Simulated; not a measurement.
# What B3LYP and PBE0 cost for HfHBrCl3F

HfHBrCl3F has 7 atoms, and is taken here as neutral and with spin multiplicity 1. A geometry optimisation at the PBE0-D4/def2-SVP level (137 basis functions) needed 36 s, on 4 threads of an AMD EPYC 7B13 (Zen 3). Every run below took under a minute.

Neighbour distances at the start: Hf–Cl 2.32 to 2.47 Å, Hf–F 1.88 Å, Br–H 1.50 Å. No bond of normal length joins HfCl3F and HBr, which come within 2.57 Å. Geometry optimisation, computed with an electronic-structure code. Settings: def2-SVP (137 functions); core potential. PBE0-D4 took 36 s on 4 threads of an AMD EPYC 7B13 (Zen 3). Result: energy −4101.88138 hartree, dipole 3.01 D.

Neighbour distances at the start: Hf–Cl 2.34 Å, Hf–F 1.95 Å, Br–H 1.50 Å. No bond of normal length joins HfCl3F and HBr, which come within 2.12 Å. Geometry optimisation, computed with an electronic-structure code. Settings: def2-SVP (137 functions); core potential. B3LYP-D4 took 39 s on 4 threads of an Arm Neoverse V2. Result: energy −4102.83327 hartree, dipole 2.47 D.

The PBE0-D4 run was launched with `dft run input.yaml --threads 4 --pin off --max-ram 5120MiB --backend cpu --events-out ev --progress --plain --runs-dir out`.

Each time is the wall time of a single run on a shared host, where other jobs can slow it. The times of the program are those of a development build of December 2026. Unless noted, its times include a search for a lower state from other starts. The results hold for the settings shown, and need not be converged.
